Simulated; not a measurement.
# C2H6S2Si: results and run times by method

C2H6S2Si (SMILES C[SiH2]C(=S)S) has 11 atoms, and is taken here as neutral and with spin multiplicity 1. A run at the CCSD(T)/def2-TZVPP level (272 basis functions) needed 3.3 min, on 4 threads of an Arm Neoverse V1. Every run below took under five minutes.

Neighbour distances include: C–S 1.63 to 1.72 Å, Si–C 1.86 to 1.90 Å, S–H 1.35 Å, Si–H 1.48 to 1.49 Å. Single points, run with an electronic-structure code. Hardware for each run: 4 threads of an Arm Neoverse V1.

| Method | Basis | Energy (hartree) | Correlation energy (hartree) | HOMO–LUMO gap (eV) | Dipole (D) | Wall time | Notes |
| --- | --- | --- | --- | --- | --- | --- | --- |
| PBE-D4 | def2-TZVPP (272 functions) | −1165.17258 | – | 2.06 | 1.27 | 3.8 s | also forces |
| r²SCAN-D4 | def2-TZVPP (272 functions) | −1165.63609 | – | 2.32 | 1.36 | 6.5 s | also forces |
| B3LYP-D4 | def2-TZVPP (272 functions) | −1165.83961 | – | 3.63 | 1.33 | 7.0 s | also forces |
| PBE0-D4 | def2-TZVPP (272 functions) | −1165.27122 | – | 4.02 | – | 4.4 s |  |
| ωB97X-V | def2-TZVPP (272 functions) | −1165.56741 | – | 8.41 | – | 11 s |  |
| B2PLYP | def2-TZVPP (272 functions) | −1165.31130 | – | – | – | 8.0 s | 17 frozen orbitals |
| MP2 | def2-QZVPP (504 functions) | −1164.18584 | −0.87337 | – | – | 38 s | 17 frozen orbitals |
| CCSD(T) | def2-TZVPP (272 functions) | −1164.19166 | −0.91413 | – | – | 3.3 min | 17 frozen orbitals |

On like hardware and at like settings, r²SCAN-D4/def2-TZVPP took about 1.7 times as long as PBE-D4/def2-TZVPP, and B3LYP-D4/def2-TZVPP about 1.9 times. No ratio to PBE-D4/def2-TZVPP is drawn for the other higher levels, since the runs differ in settings.

The CCSD(T)/def2-TZVPP run was launched with `dft run in.yaml --threads 4 --pin off --events-out ev --progress --plain --max-ram 10444MiB`.

Times are wall-clock times, each measured once on a host shared with other jobs, which makes it rough. The program was a development build of December 2026, and later builds may differ in speed. Unless noted, its times include a search for a lower state from other starts. The results hold for the settings shown, and need not be converged.
